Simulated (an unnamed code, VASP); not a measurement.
# Timings for Cu5: r²SCAN

The system is an interface cell of composition Cu5. A relaxation of the atoms and part of the cell at the r²SCAN level (5 atoms, 21×21×8 k mesh) took 65 s in the unnamed code, on 4 threads of an Intel Xeon 6975P-C (Granite Rapids).

Starting cell: 5 atoms, edges of 2.531, 2.531 and 10.331 Å, angles of 90°, 90° and 120°. Relaxation of the atoms and part of the cell, computed with the unnamed code. Further output: fields on a grid. Settings: plane waves to 500 eV with PAW (an earlier set); a 21×21×8 k mesh; no spin polarisation. r²SCAN took 65 s on 4 threads of an Intel Xeon 6975P-C (Granite Rapids). Result: no gap.

Another structure of this composition: 5 atoms, edges of 2.566, 2.566 and 10.492 Å, angles of 90°, 90° and 120°. Single point with forces, stress and fields on a grid, run with VASP 6.6.1. Settings: plane waves to 520 eV with PAW (Cu); a 21×21×8 k mesh; no spin polarisation; PBE with 1 MPI rank on an Intel Xeon. Result: no gap.

The r²SCAN run was launched with `dft run input.yaml --threads 4 --pin off --max-ram 10240MiB --backend cpu --events-out ev --progress --plain --runs-dir out`.

Each time is the wall time of a single run on a shared host, where other jobs can slow it. The unnamed code was a development build of December 2026, and later builds may differ in speed. The results hold for the settings shown, and need not be converged.
